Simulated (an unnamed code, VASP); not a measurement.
SnCHCl: results and run times by method

The system is a slab of composition SnCHCl. A run at the HSE06 level (4 atoms, 6×6×1 k mesh) needed 2.1 min in the unnamed code, on 4 threads of an Arm Neoverse V2.

Cell: 4 atoms, edges of 3.617, 3.617 and 31.879 Å, angles of 90°, 90° and 120°. Single points with forces and stress, computed with the unnamed code. Settings: no spin polarisation.

Method  Basis        k mesh   Gap (eV)  Largest force (eV/Å)  Wall time  Hardware                    Notes
PBE     PAW, 420 eV  6×6×1    1.77      0.290                 1.7 s      4 threads, Arm Neoverse V1
r²SCAN  PAW, 500 eV  12×12×1  2.11      0.003                 13 s       4 threads, Arm Neoverse V2  also bands on a path and fields on a grid
HF      PAW, 420 eV  6×6×1    6.96      0.339                 2.8 min    4 threads, Arm Neoverse V2  also bands on a path
HSE06   PAW, 420 eV  6×6×1    2.72      0.084                 2.1 min    4 threads, Arm Neoverse V2  also bands on a path
PBE0    PAW, 420 eV  6×6×1    3.40      0.096                 2.4 min    4 threads, Arm Neoverse V2  also bands on a path

At the same numerical settings on the same kind of machine, PBE0 took about 0.85 times as long as HF. A ratio under one can come from fewer iterations or a quieter host. The gap is 0.95 eV wider with HSE06 than with PBE.

The cell is the same as above. Single points with forces and stress, computed with VASP 6.6.1. Settings: no spin polarisation.

Method   Basis                         k mesh   Gap (eV)  Largest force (eV/Å)  Notes
PBE      PAW (C, Cl, H, Sn_d), 520 eV  12×12×1  1.78      0.259
r²SCAN   PAW (C, Cl, H, Sn_d), 580 eV  12×12×1  2.12      0.068
r²SCANh  PAW (C, Cl, H, Sn_d), 580 eV  6×6×1    2.72      0.107                 also fields on a grid

The starting cell is the same as above. Relaxation of the atoms and part of the cell, run with the unnamed code. Settings: plane waves to 420 eV with PAW; a 6×6×1 k mesh; no spin polarisation. HSE06 took 5.8 min on 4 threads of an Arm Neoverse V2. Result: gap 2.74 eV.

Another structure of this composition, at the start: 4 atoms, edges of 3.652, 3.652 and 31.879 Å, angles of 90°, 90° and 120°. Relaxations of the atoms and part of the cell, run with the unnamed code. Settings: a 12×12×1 k mesh; no spin polarisation. Hardware for each run: 4 threads of an Arm Neoverse V2.

Method  Basis        Gap (eV)  Wall time  Notes
LDA     PAW, 420 eV  1.87      20 s
r²SCAN  PAW, 500 eV  2.11      42 s       also fields on a grid

No ratio is drawn from the two times, since the runs differ in settings.

The HSE06 (single point) run was launched with:
    dft run input.yaml --threads 4 --pin off --max-ram 5529MiB --backend cpu --events-out ev --progress --plain --runs-dir out

Times are wall-clock times, each measured once on a host shared with other jobs, which makes it rough. The times of the unnamed code are those of a development build of December 2026. Gaps lie between the cell's highest filled and lowest empty level on the k mesh. Results belong to these settings; their convergence is not shown here.
